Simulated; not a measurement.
# Timings for C4H12InN: PBE, CCSD(T) and more

C4H12InN has 18 atoms, and is taken here as neutral and with spin multiplicity 1. A run at the CCSD(T)/def2-SVP level (156 basis functions) finished in 58 s, on 4 threads of an Arm Neoverse V2, building on an earlier run. Every run below took under a minute.

Neighbour distances: In–N 2.07 Å, In–C 2.18 Å, C–N 1.44 Å, C–H 1.10 to 1.11 Å. Single points, computed with an electronic-structure code. Settings: no search from other starts. Hardware for each run: 4 threads of an Arm Neoverse V2.

| Method | Basis | Energy (hartree) | Correlation energy (hartree) | HOMO–LUMO gap (eV) | Dipole (D) | Wall time | Notes |
| --- | --- | --- | --- | --- | --- | --- | --- |
| LDA | def2-TZVP (277 functions) | −402.29895 | – | 3.11 | – | 2.0 s | core potential; started from an earlier run |
| PBE-D4 | def2-TZVP (277 functions) | −404.31284 | – | 3.18 | 0.69 | 3.9 s | core potential; started from an earlier run; also forces |
| r²SCAN-D4 | def2-TZVP (277 functions) | −404.53592 | – | 3.59 | – | 7.0 s | core potential; started from an earlier run |
| HF | STO-3G (64 functions) | −5893.26436 | – | 12.63 | – | 0.45 s |  |
| BHLYP-D4 | def2-TZVP (277 functions) | −404.38899 | – | 6.73 | – | 6.0 s | core potential; started from an earlier run |
| LC-ωPBE | def2-TZVP (277 functions) | −404.49756 | – | 9.42 | – | 4.3 s | core potential; started from an earlier run |
| PBE0-D4 | def2-TZVP (277 functions) | −404.34183 | – | 5.00 | – | 5.5 s | core potential; started from an earlier run |
| MP2 | def2-TZVP (277 functions) | −403.36051 | −1.19567 | – | – | 6.0 s | 9 frozen orbitals; core potential; started from an earlier run |
| CCSD(T) | def2-SVP (156 functions) | −402.88232 | −0.95732 | – | – | 58 s | 9 frozen orbitals; core potential; started from an earlier run |

No ratio to PBE-D4/def2-TZVP is drawn for the higher levels, since the runs differ in settings.

The CCSD(T)/def2-SVP run was launched with `dft run in.yaml --threads 4 --pin off --events-out ev --progress --plain --max-ram 4787MiB`.

Times are wall-clock times, each measured once on a shared host, where other jobs can slow it. The program was a development build of December 2026, and later builds may differ in speed. The results hold for the settings shown, and need not be converged.
